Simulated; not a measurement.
# What PBE and CCSD(T) cost for CH8OSi3

CH8OSi3 (SMILES [SiH3][SiH]1OC[SiH2]1) has 13 atoms, and is taken here as neutral and with spin multiplicity 1. A run at the CCSD(T)/def2-TZVPP level (300 basis functions) took 4.7 min, on 4 threads of an Arm Neoverse V1. Every run below took under five minutes.

Neighbour distances include: Si–Si 2.33 to 2.34 Å, Si–O 1.68 Å, Si–C 1.93 Å, C–O 1.44 Å. Single points, computed with an electronic-structure code. Each one ran with 4 threads of an Arm Neoverse V1.

| Method | Basis | Energy (hartree) | Correlation energy (hartree) | HOMO–LUMO gap (eV) | Dipole (D) | Wall time | Notes |
| --- | --- | --- | --- | --- | --- | --- | --- |
| PBE-D4 | def2-TZVPP (300 functions) | −986.10936 | – | 4.55 | 1.10 | 3.7 s | also forces |
| r²SCAN-D4 | def2-TZVPP (300 functions) | −986.54923 | – | 5.05 | 1.17 | 7.0 s | also forces |
| PBE0-D4 | def2-TZVPP (300 functions) | −986.20246 | – | 6.54 | – | 4.8 s |  |
| ωB97M-V | def2-TZVPP (300 functions) | −986.56709 | – | 10.26 | 1.29 | 18 s | also forces |
| ωB97X-V | def2-TZVPP (300 functions) | −986.51812 | – | 10.78 | – | 12 s |  |
| B2PLYP | def2-TZVPP (300 functions) | −986.23351 | – | – | – | 8.5 s | 17 frozen orbitals |
| MP2 | def2-QZVPP (564 functions) | −985.11849 | −0.82759 | – | – | 34 s | 17 frozen orbitals |
| CCSD(T) | def2-TZVPP (300 functions) | −985.12753 | −0.86886 | – | – | 4.7 min | 17 frozen orbitals |

On like hardware and at like settings, r²SCAN-D4/def2-TZVPP took about 1.9 times as long as PBE-D4/def2-TZVPP, and ωB97M-V/def2-TZVPP about 4.8 times. No ratio to PBE-D4/def2-TZVPP is drawn for the other higher levels, since the runs differ in settings.

The CCSD(T)/def2-TZVPP run was launched with `dft run in.yaml --threads 4 --pin off --events-out ev --progress --plain --max-ram 10444MiB`.

Each time is the wall time of a single run on a host shared with other jobs, which makes it rough. The times of the program are those of a development build of December 2026. Unless noted, its times include a search for a lower state from other starts. Results belong to these settings; their convergence is not shown here.
